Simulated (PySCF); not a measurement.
Timings for C9H11B: ωB97X-D and PBE0

C9H11B (SMILES C=CCC1=CC=CBC=C1) has 21 atoms, and is taken here as neutral and with spin multiplicity 1. An NMR calculation at the PBE0/pcSseg-1 level (225 basis functions) took 55 s in PySCF, on 1 thread of an Arm Neoverse V1. Every run below took under a minute.

Neighbour distances: C–C 1.33 to 1.52 Å, B–C 1.52 to 1.53 Å, C–H 1.09 to 1.10 Å, B–H 1.21 Å. NMR calculations, run with PySCF 2.14.0 (with in-house routines). Settings: pcSseg-1 (225 functions); density fitting. Each one ran with 1 thread of an Arm Neoverse V1.

Method   Mean C shielding (ppm)  Mean H shielding (ppm)  HOMO–LUMO gap (eV)  Wall time  Notes
PBE0     44.5                    24.85                   5.06                55 s       also field gradients and fields on a grid
ωB97X-D  44.4                    25.02                   8.41                54 s

No cost ratio is given, since the runs differ in settings.

Times are wall-clock times, each measured once on a host shared with other jobs, which makes it rough. Results belong to these settings; their convergence is not shown here.
